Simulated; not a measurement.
# BGe40H24O8Cl3: results and run times by method

The system is a slab of composition BGe40H24O8Cl3. A run at the HSE06-D3(BJ) level (76 atoms, 1×1×1 k mesh) finished in 15 s, on one NVIDIA H100 GPU and 4 threads of an AMD EPYC 7R13 (Zen 3).

Cell: 76 atoms, edges of 11.316, 11.316 and 24.327 Å, angles of 90°. Single points, run with an electronic-structure code. Settings: a 1×1×1 k mesh; no spin polarisation. Each run used one NVIDIA H100 GPU and 4 threads of an AMD EPYC 7R13 (Zen 3).

| Method | Basis | Gap (eV) | Largest force (eV/Å) | Wall time | Notes |
| --- | --- | --- | --- | --- | --- |
| LDA | PAW, 420 eV | 1.13 | 0.816 | 2.5 s | also forces |
| PBE-D3(BJ) | PAW, 420 eV | 1.26 | 0.226 | 2.9 s | also forces |
| r²SCAN+rVV10 | PAW, 500 eV | 1.53 | 0.574 | 18 s | also forces |
| HSE06-D3(BJ) | PAW, 420 eV | 2.00 | – | 15 s |  |

No ratio to PBE-D3(BJ) is drawn for r²SCAN+rVV10 or HSE06-D3(BJ), since the runs differ in settings. The gap is 0.74 eV wider with HSE06-D3(BJ) than with PBE-D3(BJ).

Each time is the wall time of a single run on a host shared with other jobs, which makes it rough. Other jobs may have used the GPU too. The program was a development build of December 2026, and later builds may differ in speed. Gaps lie between the cell's highest filled and lowest empty level on the k mesh. Results belong to these settings; their convergence is not shown here.
